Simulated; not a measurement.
How long does CCSD(T) take for C3H5AlZn?

C3H5AlZn has 10 atoms, and is taken here as neutral and with spin multiplicity 1. A run at the CCSD(T)/def2-SVP level (116 basis functions) needed 31 s, on 2 threads of an Intel Xeon at 2.5 GHz (Skylake/Cascade Lake).

Neighbour distances include: Zn–Al 2.82 Å, Al–C 1.93 to 1.96 Å, C–C 1.22 Å, Al–H 1.59 Å. Single points, run with an electronic-structure code. Hardware for each run: 2 threads of an Intel Xeon at 2.5 GHz (Skylake/Cascade Lake).

Method   Basis                       Energy (hartree)  Correlation energy (hartree)  HOMO–LUMO gap (eV)  Dipole (D)  Wall time  Notes
PBE0     def2-TZVPD (250 functions)  −2138.63127       –                             4.99                2.25        24 s       also forces
MP2      def2-TZVPP (269 functions)  −2137.62626       −1.39106                      –                   –           20 s       13 frozen orbitals
CCSD(T)  def2-SVP (116 functions)    −2136.64661       −0.87259                      –                   –           31 s       13 frozen orbitals

No ratio to PBE0/def2-TZVPD is drawn for MP2/def2-TZVPP or CCSD(T)/def2-SVP, since the runs differ in settings.

Another geometry was used too. Neighbour distances include: Zn–Al 2.52 Å, Al–C 1.97 to 1.99 Å, C–C 1.21 Å, Al–H 1.57 Å. Single point, run with an electronic-structure code. Settings: def2-SVP (116 functions); no search from other starts. r²SCAN-D4 took 3.9 s on 2 threads of an Intel Xeon at 2.5 GHz (Skylake/Cascade Lake). Result: energy −2138.54118 hartree, HOMO–LUMO gap 3.45 eV.

The CCSD(T)/def2-SVP run was launched with:
    dft run input.yaml --threads 2 --pin off --max-ram 4350MiB --events-out events.jsonl --progress --plain --runs-dir runs

Times are wall-clock times, each measured once on a shared host, where other jobs can slow it. The program was a development build of December 2026, and later builds may differ in speed. Unless noted, its times include a search for a lower state from other starts. Results belong to these settings; their convergence is not shown here.
